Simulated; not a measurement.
# C5H10AlF at 3 levels of theory: results, times and hardware

C5H10AlF (SMILES C=[C](CC)[Al]([CH3])[F]) has 17 atoms, and is taken here as neutral and with spin multiplicity 1. A run at the CCSD(T)/def2-SVP level (152 basis functions) needed 33 s, on 4 threads of an Arm Neoverse V1. Every run below took under a minute.

Neighbour distances: Al–F 1.68 Å, Al–C 1.95 Å, C–C 1.35 to 1.53 Å, C–H 1.10 to 1.11 Å. Single points, run with an electronic-structure code. Each one ran with 4 threads of an Arm Neoverse V1.

| Method | Basis | Energy (hartree) | Correlation energy (hartree) | Wall time | Notes |
| --- | --- | --- | --- | --- | --- |
| MP2 | def2-TZVPP (368 functions) | −537.89795 | −1.17951 | 9.6 s | 11 frozen orbitals |
| CCSD(T) | def2-SVP (152 functions) | −537.33927 | −1.04657 | 33 s | 11 frozen orbitals |

No cost ratio is given, since the runs differ in settings.

Another geometry was used too. Neighbour distances: Al–F 1.66 Å, Al–C 1.99 Å, C–C 1.33 to 1.53 Å, C–H 1.08 to 1.10 Å. Single point, run with an electronic-structure code. Settings: def2-SVP (152 functions); no search from other starts. r²SCAN-D4 took 2.0 s on 4 threads of an Arm Neoverse V1. Result: energy −538.39805 hartree.

The CCSD(T)/def2-SVP run was launched with `dft run input.yaml --threads 4 --pin off --max-ram 7830MiB --events-out events.jsonl --progress --plain --runs-dir runs`.

Each time is the wall time of a single run on a shared host, where other jobs can slow it. The times of the program are those of a development build of December 2026. Unless noted, its times include a search for a lower state from other starts. Results belong to these settings; their convergence is not shown here.
